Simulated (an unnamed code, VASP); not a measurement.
# What HSE06 cost for Mg8Cd8Te16

The system is an interface cell of composition Mg8Cd8Te16. A run at the HSE06 level (32 atoms, 4×4×1 k mesh) took 2.5 min in the unnamed code, on one NVIDIA H100 GPU and 4 threads of an AMD EPYC 7R13 (Zen 3).

Cell: 32 atoms, edges of 4.553, 4.553 and 51.966 Å, angles of 90°. Single points with forces, populations and analysis of states, computed with the unnamed code. Settings: a 4×4×1 k mesh; no spin polarisation. Each run used one NVIDIA H100 GPU and 4 threads of an AMD EPYC 7R13 (Zen 3).
- r²SCAN (plane waves to 500 eV with PAW; also fields on a grid): 9.6 s; gap 1.54 eV, largest force 0.138 eV/Å
- HSE06 (plane waves to 420 eV with PAW): 2.5 min; gap 1.90 eV, largest force 0.139 eV/Å

No cost ratio is given, since the runs differ in settings.

Another structure of this composition: 32 atoms, edges of 4.603, 6.509 and 37.409 Å, angles of 90°. Single point with forces, stress and fields on a grid, run with VASP 6.6.1. Settings: plane waves to 520 eV with PAW (Cd, Mg, Te); a 6×4×1 k mesh; no spin polarisation. PBE result: gap 0.94 eV, largest force 0.020 eV/Å.

The HSE06 run was launched with `dft run in.yaml --threads 4 --pin off --max-ram 42750MiB --runs-dir r --events-out ev --progress --plain --backend cuda --devices 0, --max-vram 37GiB`.

Each time is the wall time of a single run on a shared host, where other jobs can slow it. Other jobs may have used the GPU too. The times of the unnamed code are those of a development build of December 2026. Gaps lie between the cell's highest filled and lowest empty level on the k mesh. The results hold for the settings shown, and need not be converged.
